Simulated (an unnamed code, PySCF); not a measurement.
# The cost of calculations on C4H9FSi

C4H9FSi (SMILES CC1C[SiH2]C1F) has 15 atoms, and is taken here as neutral and with spin multiplicity 1.

Neighbour distances include: Si–C 1.91 to 1.93 Å, C–F 1.38 Å, C–C 1.52 to 1.55 Å, Si–H 1.46 Å. Single points, run with the unnamed code. Hardware for each run: 4 threads of an Arm Neoverse V2.
- r²SCAN-D4 (def2-SVP, 133 functions; no search from other starts): 1.3 s; energy −546.69179 hartree
- HF (STO-3G, 43 functions): 0.12 s; energy −538.50904 hartree

No ratio is drawn from the two times, since the runs differ in settings.

Another geometry was used too. Neighbour distances include: Si–C 1.91 to 1.93 Å, C–F 1.39 Å, C–C 1.52 to 1.55 Å, Si–H 1.46 Å. NMR calculation with fields on a grid, run with PySCF 2.14.0 (with in-house routines). Settings: 6-311G** (170 functions); density fitting; WP04. Result: mean C shielding 134.0 ppm, mean H shielding 30.02 ppm, HOMO–LUMO gap 7.27 eV.

The r²SCAN-D4/def2-SVP run was launched with `dft run input.yaml --threads 4 --pin off --max-ram 7830MiB --events-out events.jsonl --progress --plain --runs-dir runs`.

Each time is the wall time of a single run on a shared host, where other jobs can slow it. The unnamed code was a development build of December 2026, and later builds may differ in speed. Unless noted, its times include a search for a lower state from other starts. The results hold for the settings shown, and need not be converged.
